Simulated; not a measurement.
# The cost of calculations on Ga6Sb6

Ga6Sb6 has 12 atoms, and is taken here as neutral and with spin multiplicity 3, which need not be its ground state. A run at the PBE0-D4/def2-TZVP level (588 basis functions) needed 8.0 s, on one NVIDIA H100 GPU and 2 threads of an AMD EPYC 7R13 (Zen 3). Every run below took under ten seconds.

Neighbour distances: Sb–Sb 3.07 Å, Ga–Sb 2.51 to 3.25 Å, Ga–Ga 2.55 to 3.05 Å. Single points, run with an electronic-structure code. Settings: def2-TZVP (588 functions); unrestricted; no search from other starts; density fitting; core potential. Each run used one NVIDIA H100 GPU and 2 threads of an AMD EPYC 7R13 (Zen 3).

| Method | Energy (hartree) | Wall time | Notes |
| --- | --- | --- | --- |
| PBE-D4 | −12989.40695 | 5.5 s | started from an earlier run |
| PBE0-D4 | −12989.67206 | 8.0 s |  |

No ratio is drawn from the two times, since the runs differ in settings.

The PBE0-D4 run was launched with `dft run in.yaml --threads 2 --pin off --events-out ev --progress --plain --max-ram 32768MiB --backend cuda --devices 0, --max-vram 18GiB`.

Times are wall-clock times, each measured once on a shared host, where other jobs can slow it. Other jobs may have used the GPU too. The times of the program are those of a development build of December 2026. The results hold for the settings shown, and need not be converged.
